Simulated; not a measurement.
CH4Al2Si: results and run times by method

CH4Al2Si has 8 atoms, and is taken here as neutral and with spin multiplicity 1. A run at the CCSD(T)/def2-TZVPP level (213 basis functions) needed 49 s, on 2 threads of an Arm Neoverse V1. Every run below took under a minute.

Neighbour distances: Si–C 1.69 Å, Al–C 1.91 to 1.92 Å, Al–H 1.58 to 1.59 Å. Single points, run with an electronic-structure code. Settings: def2-TZVPP (213 functions). Each one ran with 2 threads of an Arm Neoverse V1.

Method     Energy (hartree)  Correlation energy (hartree)  HOMO–LUMO gap (eV)  Wall time  Notes
PBE-D4     −814.35690        –                             –                   3.0 s
r²SCAN-D4  −814.72510        –                             –                   6.5 s
B3LYP-D4   −814.91818        –                             –                   4.0 s
PBE0-D4    −814.43323        –                             5.11                4.5 s
ωB97M-V    −814.76327        –                             –                   14 s
CCSD(T)    −813.42549        −0.48007                      –                   49 s       16 frozen orbitals

On like hardware and at like settings, r²SCAN-D4 took about 2.2 times as long as PBE-D4, ωB97M-V about 4.5 times and CCSD(T) about 16 times.

The CCSD(T) run was launched with:
    dft run in.yaml --threads 2 --pin off --events-out ev --progress --plain --max-ram 4352MiB

Each time is the wall time of a single run on a host shared with other jobs, which makes it rough. The program was a development build of December 2026, and later builds may differ in speed. Unless noted, its times include a search for a lower state from other starts. The results hold for the settings shown, and need not be converged.
